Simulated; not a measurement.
# Cs4Hg: results and run times by method

The system is a crystal of composition Cs4Hg. A run at the r²SCAN level (10 atoms, 4×4×4 k mesh) took 4.0 min, on 1 thread of an Arm Neoverse V1. Every run below took under five minutes.

Cell: 10 atoms, space group I4_1/amd, edges of 10.510 Å, angles of 106.7°, 106.7° and 115.2°, 88.70 Å³ per atom. Single points with forces and stress, run with an electronic-structure code. Settings: a 4×4×4 k mesh; no spin polarisation. Hardware for each run: 1 thread of an Arm Neoverse V1.

| Method | Basis | Gap (eV) | Pressure (GPa) | Largest force (eV/Å) | Wall time |
| --- | --- | --- | --- | --- | --- |
| PBE | PAW, 420 eV | none | 0.0 | 0.003 | 59 s |
| r²SCAN | PAW, 500 eV | none | −0.1 | 0.041 | 4.0 min |

No ratio is drawn from the two times, since the runs differ in settings.

The r²SCAN run was launched with `dft run input.yaml --threads 1 --pin off --max-ram 2560MiB --backend cpu --events-out ev --progress --plain --runs-dir out`.

Times are wall-clock times, each measured once on a host shared with other jobs, which makes it rough. The program was a development build of December 2026, and later builds may differ in speed. Results belong to these settings; their convergence is not shown here.
